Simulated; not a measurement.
# How long does r²SCAN take for C5H5ClO?

C5H5ClO (SMILES O=C1CC2C(Cl)C12) has 12 atoms, and is taken here as neutral and with spin multiplicity 1. A run at the r²SCAN-D4/def2-SVP level (127 basis functions) took 2.5 s, on 2 threads of an Intel Xeon at 2.7 GHz.

Neighbour distances: C–Cl 1.76 Å, C–O 1.19 Å, C–C 1.48 to 1.53 Å, C–H 1.08 to 1.09 Å. Single points, computed with an electronic-structure code. Hardware for each run: 2 threads of an Intel Xeon at 2.7 GHz.

| Method | Basis | Energy (hartree) | Wall time | Notes |
| --- | --- | --- | --- | --- |
| r²SCAN-D4 | def2-SVP (127 functions) | −728.37729 | 2.5 s | no search from other starts |
| HF | STO-3G (44 functions) | −718.28095 | 0.35 s |  |

No ratio is drawn from the two times, since the runs differ in settings.

The r²SCAN-D4/def2-SVP run was launched with `dft run input.yaml --threads 2 --pin off --max-ram 4350MiB --events-out events.jsonl --progress --plain --runs-dir runs`.

Each time is the wall time of a single run on a shared host, where other jobs can slow it. The times of the program are those of a development build of December 2026. Unless noted, its times include a search for a lower state from other starts. Results belong to these settings; their convergence is not shown here.
